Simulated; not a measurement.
# Si3H7O: results and run times by method

Si3H7O has 11 atoms, and is taken here with a charge of +1 and with spin multiplicity 1. A run at the r²SCAN-D4/def2-SVP level (103 basis functions) took 1.9 s, on 2 threads of an Arm Neoverse V2. Every run below took under ten seconds.

Neighbour distances: Si–Si 2.33 to 2.39 Å, Si–O 1.62 Å, Si–H 1.47 to 1.49 Å, O–H 0.96 Å. No bond of normal length joins Si3H5O, H and H, which come within 0.79 Å. Single points, run with an electronic-structure code. Each run used 2 threads of an Arm Neoverse V2.

| Method | Basis | Energy (hartree) | HOMO–LUMO gap (eV) | Wall time | Notes |
| --- | --- | --- | --- | --- | --- |
| r²SCAN-D4 | def2-SVP (103 functions) | −947.08796 | 0.98 | 1.9 s | no search from other starts |
| HF | STO-3G (39 functions) | −934.47245 | – | 0.18 s |  |

No ratio is drawn from the two times, since the runs differ in settings.

The r²SCAN-D4/def2-SVP run was launched with `dft run input.yaml --threads 2 --pin off --max-ram 4350MiB --events-out events.jsonl --progress --plain --runs-dir runs`.

Times are wall-clock times, each measured once on a shared host, where other jobs can slow it. The program was a development build of December 2026, and later builds may differ in speed. Unless noted, its times include a search for a lower state from other starts. Results belong to these settings; their convergence is not shown here.
